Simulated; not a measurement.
# Timings for InAl2As3: PBE, HSE06 and more

The system is a crystal of composition InAl2As3. A run at the HSE06 level (6 atoms, 6×6×6 k mesh) finished in 7.4 min, on 4 threads of an Arm Neoverse V2. Every run below took under ten minutes.

Cell: 6 atoms, space group I-4m2, edges of 9.211 Å, angles of 154.2°, 154.2° and 36.8°, 24.60 Å³ per atom. Single points with forces, stress and bands on a path, run with an electronic-structure code. Settings: no spin polarisation. Hardware for each run: 4 threads of an Arm Neoverse V2.
- PBE (plane waves to 420 eV with PAW; 8×8×8 mesh; also fields on a grid): 15 s; gap 1.04 eV, pressure 1.9 GPa, largest force 0.049 eV/Å
- r²SCAN (plane waves to 500 eV with PAW; 8×8×8 mesh; also fields on a grid): 22 s; gap 1.58 eV, pressure 0.0 GPa, largest force 0.000 eV/Å
- HSE06 (plane waves to 420 eV with PAW; 6×6×6 mesh): 7.4 min; gap 1.85 eV, pressure 0.1 GPa, largest force 0.041 eV/Å
- PBE0 (plane waves to 420 eV with PAW; 6×6×6 mesh): 7.9 min; gap 2.44 eV, pressure 0.0 GPa, largest force 0.052 eV/Å

No ratio to PBE is drawn for r²SCAN, HSE06 or PBE0, since the runs differ in settings.

Starting cell: 6 atoms, space group I-4m2, edges of 9.300 Å, angles of 154.2°, 154.2° and 36.8°, 25.33 Å³ per atom. Relaxation of cell and atoms, run with an electronic-structure code. Settings: plane waves to 500 eV with PAW; an 8×8×8 k mesh; no spin polarisation. r²SCAN took 67 s on 4 threads of an Arm Neoverse V2. Result: relaxed volume 24.60 Å³/atom, gap 1.58 eV.

The HSE06 run was launched with `dft run input.yaml --threads 4 --pin off --max-ram 6451MiB --backend cpu --events-out ev --progress --plain --runs-dir out`.

Times are wall-clock times, each measured once on a host shared with other jobs, which makes it rough. The times of the program are those of a development build of December 2026. Gaps are read on the k mesh, which can miss the band edges. Results belong to these settings; their convergence is not shown here.
